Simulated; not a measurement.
How long does CCSD(T) take for C3H13B2NO?

C3H13B2NO (SMILES C[BH-]1CC[O+]1[BH2-][NH3+]) has 20 atoms, and is taken here as neutral and with spin multiplicity 1. A run at the CCSD(T)/def2-SVP level (163 basis functions) needed 58 s, on 2 threads of an Intel Xeon Platinum 8488C (Sapphire Rapids). Every run below took under a minute.

Neighbour distances include: C–O 1.45 Å, B–O 1.48 to 1.64 Å, C–C 1.52 Å, B–N 1.63 Å. Single points, computed with an electronic-structure code. Each one ran with 2 threads of an Intel Xeon Platinum 8488C (Sapphire Rapids).

Method   Basis                       Energy (hartree)  Correlation energy (hartree)  Wall time  Notes
MP2      def2-TZVPP (399 functions)  −301.22897        −1.23046                      17 s       7 frozen orbitals
CCSD(T)  def2-SVP (163 functions)    −300.77565        −1.11193                      58 s       7 frozen orbitals

No cost ratio is given, since the runs differ in settings.

The CCSD(T)/def2-SVP run was launched with:
    dft run input.yaml --threads 2 --pin off --max-ram 5220MiB --events-out events.jsonl --progress --plain --runs-dir runs

Each time is the wall time of a single run on a host shared with other jobs, which makes it rough. The times of the program are those of a development build of December 2026. Unless noted, its times include a search for a lower state from other starts. The results hold for the settings shown, and need not be converged.
